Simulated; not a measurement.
The cost of calculations on NiAl47O72

The system is a supercell of composition NiAl47O72 with a charge of −1 per cell. A run at the HSE06 level (120 atoms, 1×1×1 shifted k mesh) finished in 29 s, on one NVIDIA GB200 GPU and 8 threads of an Arm Neoverse V2. Every run below took under a minute.

Cell: 120 atoms, edges of 9.548, 9.548 and 13.014 Å, angles of 90°, 90° and 120°, 8.56 Å³ per atom. Single point with forces, populations and analysis of states, run with an electronic-structure code. Settings: plane waves to 420 eV with PAW; a 1×1×1 shifted k mesh; no spin polarisation; symmetry off. HSE06 took 29 s on one NVIDIA GB200 GPU and 8 threads of an Arm Neoverse V2. Result: gap 3.58 eV, largest force 0.150 eV/Å.

Starting cell: 120 atoms, edges of 9.548, 9.548 and 13.014 Å, angles of 90°, 90° and 120°, 8.56 Å³ per atom. Its atoms' positions may differ from those above. Relaxation of the atoms, computed with an electronic-structure code. Further output: populations. Settings: plane waves to 420 eV with PAW; a 1×1×1 shifted k mesh; spin-polarised; symmetry off. PBEsol took 7.8 s on one NVIDIA GB200 GPU and 8 threads of an Arm Neoverse V2. Result: gap 2.03 eV, net moment 2.00 μB.

The HSE06 run was launched with:
    dft run in.yaml --threads 8 --pin off --max-ram 118750MiB --runs-dir r --events-out ev --progress --plain --backend cuda --devices 0, --max-vram 170GiB

Each time is the wall time of a single run on a host shared with other jobs, which makes it rough. Other jobs may have used the GPU too. The times of the program are those of a development build of December 2026. With spin, its times can include a search for a lower state. Gaps lie between the cell's highest filled and lowest empty level on the k mesh. The 1×1×1 mesh is coarse, and a denser one would cost more. The results hold for the settings shown, and need not be converged.
